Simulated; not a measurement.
Timings for C8H22P2Pt: PBE, PBE0 and more

C8H22P2Pt has 33 atoms, and is taken here with a charge of +1 and with spin multiplicity 2. A run at the PBE0-D4/def2-SVP level (290 basis functions) finished in 26 s, on 6 threads of an Intel Xeon at 2.7 GHz. Every run below took under a minute.

Neighbour distances include: Pt–P 2.31 Å, Pt–C 2.11 Å, C–P 1.84 to 1.88 Å, C–C 1.53 Å. Single points, run with an electronic-structure code. Settings: def2-SVP (290 functions); unrestricted; no search from other starts; core potential. Each one ran with 6 threads of an Intel Xeon at 2.7 GHz.

Method     Energy (hartree)  Wall time  Notes
PBE-D4     −1118.83972       12 s       started from an earlier run
r²SCAN-D4  −1119.34748       22 s       started from an earlier run
PBE0-D4    −1118.90623       26 s

No ratio to PBE-D4 is drawn for r²SCAN-D4 or PBE0-D4, because of different settings or a start from an earlier run.

The PBE0-D4 run was launched with:
    dft run in.yaml --threads 6 --pin off --events-out ev --progress --plain --max-ram 7833MiB

Times are wall-clock times, each measured once on a shared host, where other jobs can slow it. The program was a development build of December 2026, and later builds may differ in speed. The results hold for the settings shown, and need not be converged.
